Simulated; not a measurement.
# The cost of calculations on CHAlSi

CHAlSi has 4 atoms, and is taken here with a charge of +1 and with spin multiplicity 2. A run at the RPA@PBE/cc-pVTZ level (112 basis functions) took 5.5 s, on one NVIDIA H100 GPU and 2 threads of an AMD EPYC 7R13 (Zen 3). Every run below took under a minute.

Neighbour distances: Al–Si 2.24 Å, Si–C 1.72 Å, Al–H 1.57 Å. Single points, run with an electronic-structure code. Settings: cc-pVTZ (112 functions); unrestricted.

| Method | Energy (hartree) | Correlation energy (hartree) | Wall time | Hardware | Notes |
| --- | --- | --- | --- | --- | --- |
| PBE | −569.78371 | – | 4.2 s | 1 × NVIDIA H100 + 2 threads, AMD EPYC 7R13 (Zen 3) |  |
| B97M-V | −569.99100 | – | 6.0 s | 1 × NVIDIA H100 + 2 threads, AMD EPYC 7R13 (Zen 3) |  |
| r²SCAN | −570.04233 | – | 11 s | 1 × NVIDIA H100 + 2 threads, AMD EPYC 7R13 (Zen 3) | also forces |
| HF | −568.87675 | – | 16 s | 1 thread, AMD EPYC 7R13 (Zen 3) |  |
| B3LYP | −570.15032 | – | 3.5 s | 1 × NVIDIA H100 + 2 threads, AMD EPYC 7R13 (Zen 3) |  |
| PBE0 | −569.82016 | – | 4.1 s | 1 × NVIDIA H100 + 2 threads, AMD EPYC 7R13 (Zen 3) | also forces |
| ωB97M-V | −570.05339 | – | 4.1 s | 1 × NVIDIA H100 + 2 threads, AMD EPYC 7R13 (Zen 3) | also forces |
| B2PLYP | −569.83316 | – | 4.9 s | 1 × NVIDIA H100 + 2 threads, AMD EPYC 7R13 (Zen 3) | 11 frozen orbitals |
| RPA@PBE | −569.31446 | −0.55553 | 5.5 s | 1 × NVIDIA H100 + 2 threads, AMD EPYC 7R13 (Zen 3) | 11 frozen orbitals |

No ratio to PBE is drawn for the higher levels, because of different settings or searches for a lower state. ⟨S²⟩ of the unrestricted determinant reaches 2.40, against 0.75 for a pure spin state.

The RPA@PBE run was launched with `dft run in.yaml --threads 2 --pin off --events-out ev --progress --plain --max-ram 16896MiB --backend cuda --devices 0, --max-vram 18GiB`.

Times are wall-clock times, each measured once on a host shared with other jobs, which makes it rough. Other jobs may have used the GPU too. The times of the program are those of a development build of December 2026. Unless noted, its times include a search for a lower state from other starts. The results hold for the settings shown, and need not be converged.
